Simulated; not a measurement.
# The cost of calculations on C4H11NSSi

C4H11NSSi (SMILES CCN([SiH3])C(C)=S) has 18 atoms, and is taken here as neutral and with spin multiplicity 1. A run at the r²SCAN-D4/def2-SVP level (161 basis functions) needed 2.4 s, on 4 threads of an Arm Neoverse V2. Every run below took under ten seconds.

Neighbour distances include: C–S 1.65 Å, Si–N 1.78 Å, C–N 1.33 to 1.44 Å, C–C 1.49 to 1.53 Å. Single points, run with an electronic-structure code. Each run used 4 threads of an Arm Neoverse V2.

| Method | Basis | Energy (hartree) | Wall time | Notes |
| --- | --- | --- | --- | --- |
| r²SCAN-D4 | def2-SVP (161 functions) | −900.94591 | 2.4 s | no search from other starts |
| HF | STO-3G (54 functions) | −888.54056 | 0.22 s |  |

No cost ratio is given, since the runs differ in settings.

The r²SCAN-D4/def2-SVP run was launched with `dft run input.yaml --threads 4 --pin off --max-ram 7830MiB --events-out events.jsonl --progress --plain --runs-dir runs`.

Times are wall-clock times, each measured once on a host shared with other jobs, which makes it rough. The program was a development build of December 2026, and later builds may differ in speed. Unless noted, its times include a search for a lower state from other starts. The results hold for the settings shown, and need not be converged.
